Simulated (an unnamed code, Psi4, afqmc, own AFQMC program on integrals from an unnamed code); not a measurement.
# The cost of calculations on SiCl2

SiCl2 (SMILES Cl[Si]Cl) has 3 atoms, and is taken here as neutral and with spin multiplicity 1.

Neighbour distances: Si–Cl 2.05 Å. Single points, run with the unnamed code.

| Method | Basis | Energy (hartree) | Correlation energy (hartree) | Wall time | Hardware | Notes |
| --- | --- | --- | --- | --- | --- | --- |
| PBE | STO-3G (27 functions) | −1196.01236 | – | 1.3 s | 1 thread, Arm Neoverse V1 |  |
| SVWN5 | STO-3G (27 functions) | −1192.34981 | – | 0.87 s | 1 thread, Arm Neoverse V1 |  |
| r²SCAN | STO-3G (27 functions) | −1196.54420 | – | 3.3 s | 1 thread, Arm Neoverse V1 |  |
| HF | STO-3G (27 functions) | −1194.84227 | – | 0.20 s | 1 thread, Arm Neoverse V1 |  |
| B3LYP | STO-3G (27 functions) | −1196.56712 | – | 1.3 s | 1 thread, Arm Neoverse V1 |  |
| PBE0 | STO-3G (27 functions) | −1196.19678 | – | 1.3 s | 1 thread, Arm Neoverse V1 |  |
| ωB97M-V | STO-3G (27 functions) | −1196.71040 | – | 20 s | 1 thread, Arm Neoverse V1 |  |
| B2PLYP | STO-3G (27 functions) | −1196.11661 | – | 1.9 s | 1 thread, Arm Neoverse V1 | 15 frozen orbitals |
| MP2 | STO-3G (27 functions) | −1194.87999 | −0.03773 | 0.22 s | 1 thread, Arm Neoverse V1 | 15 frozen orbitals |
| RPA@PBE | STO-3G (27 functions) | −1194.92618 | −0.10682 | 1.9 s | 1 thread, Arm Neoverse V1 | 15 frozen orbitals |
| CCSD(T) | STO-3G (27 functions) | −1194.89437 | −0.05210 | 0.32 s | 1 thread, Arm Neoverse V1 | 15 frozen orbitals |
| CCSD(T) | cc-pVTZ (102 functions) | −1208.58667 | −0.53213 | 4.8 s | 2 threads, Intel Xeon 6975P-C (Granite Rapids) | 15 frozen orbitals |
| CCSDT | STO-3G (27 functions) | −1194.89470 | −0.05243 | 0.48 s | 1 thread, Arm Neoverse V1 | 15 frozen orbitals |
| CCSDT(Q) | STO-3G (27 functions) | −1194.89480 | −0.05253 | 0.70 s | 1 thread, Arm Neoverse V1 | 15 frozen orbitals |
| CCSDTQ | STO-3G (27 functions) | −1194.89478 | −0.05252 | 13 s | 1 thread, Arm Neoverse V1 | 15 frozen orbitals |
| full CI | STO-3G (27 functions) | −1194.89477 | – | 0.52 s | 1 thread, Arm Neoverse V1 | 15 frozen orbitals |

With matching settings and hardware, r²SCAN/STO-3G took about 2.6 times as long as PBE/STO-3G, ωB97M-V/STO-3G about 16 times and RPA@PBE/STO-3G about 1.5 times. No ratio to PBE/STO-3G is drawn for some of the others, because of different hardware or settings or possibly different loads on the hosts. CCSDTQ/STO-3G lies 0.41 millihartree below CCSD(T)/STO-3G.

Neighbour distances at the start: Si–Cl 2.08 Å. Geometry optimisations, run with the unnamed code.

| Method | Basis | Energy (hartree) | Correlation energy (hartree) | Dipole (D) | Wall time | Hardware | Notes |
| --- | --- | --- | --- | --- | --- | --- | --- |
| PBE-D4 | def2-TZVPP (126 functions) | −1209.48109 | – | 0.87 | 3.1 s | 2 threads, Intel Xeon Platinum 8488C (Sapphire Rapids) |  |
| r²SCAN-D4 | def2-TZVPP (126 functions) | −1209.90791 | – | 0.77 | 7.5 s | 2 threads, Intel Xeon Platinum 8488C (Sapphire Rapids) |  |
| B3LYP-D4 | def2-TZVPP (126 functions) | −1210.05126 | – | 1.05 | 6.8 s | 2 threads, Intel Xeon Platinum 8488C (Sapphire Rapids) |  |
| B2PLYP | def2-TZVPP (126 functions) | −1209.61936 | – | – | 22 s | 2 threads, Intel Xeon Platinum 8488C (Sapphire Rapids) | 15 frozen orbitals |
| MP2 | def2-TZVPP (126 functions) | −1208.50797 | −0.47271 | – | 11 s | 2 threads, Intel Xeon at 2.6 GHz (Ice Lake) | 15 frozen orbitals |
| CCSD(T) | cc-pV(T+d)Z | −1208.59438 | −0.53580 | – | 56 s | 4 threads, AMD EPYC 7B13 (Zen 3) | 15 frozen orbitals |

No ratio to PBE-D4/def2-TZVPP is drawn for the higher levels, because of different hardware or settings or possibly different numbers of steps.

Another geometry was used too. Neighbour distances: Si–Cl 2.09 Å. Single point, run with afqmc (an in-house AFQMC program). Settings: def2-TZVP (111 functions); unrestricted; 18 correlated electrons; integrals made beforehand. AFQMC/HF (phaseless, with the HF trial state; statistical error 1.42 millihartree) result: energy −1208.57134 hartree.

Neighbour distances: Si–Cl 2.08 Å. Single points, computed with Psi4 1.11. Settings: cc-pVTZ (102 functions).

| Method | Energy (hartree) | Correlation energy (hartree) | HOMO–LUMO gap (eV) | Dipole (D) | Notes |
| --- | --- | --- | --- | --- | --- |
| PBE | −1209.49105 | – | 3.01 | 0.77 |  |
| ωB97X-V | −1209.82407 | – | 9.20 | 0.94 |  |
| DSD-PBEP86 | −1209.10589 | – | – | – | 15 frozen orbitals |
| MP3 | −1208.56582 | −0.51061 | – | – | 15 frozen orbitals |
| CCSD(T) | −1208.58751 | −0.53229 | – | – | 15 frozen orbitals |

The AFQMC/HF/def2-TZVP run was launched with `afqmc ham --method phaseless --trial hf --walkers 4000 --populations 20 --least-time 40 --time-step 0.005 --steps-per-block 20 --equilibration-blocks 112 --max-blocks 4000 --target-error 0.0013 --factor-cut 1e-05 --start spin_pure --seed 9571 --taylor-order 6`.

Each time is the wall time of a single run on a host shared with other jobs, which makes it rough. The unnamed code was a development build of December 2026, and later builds may differ in speed. Unless noted, its times include a search for a lower state from other starts. Results belong to these settings; their convergence is not shown here.
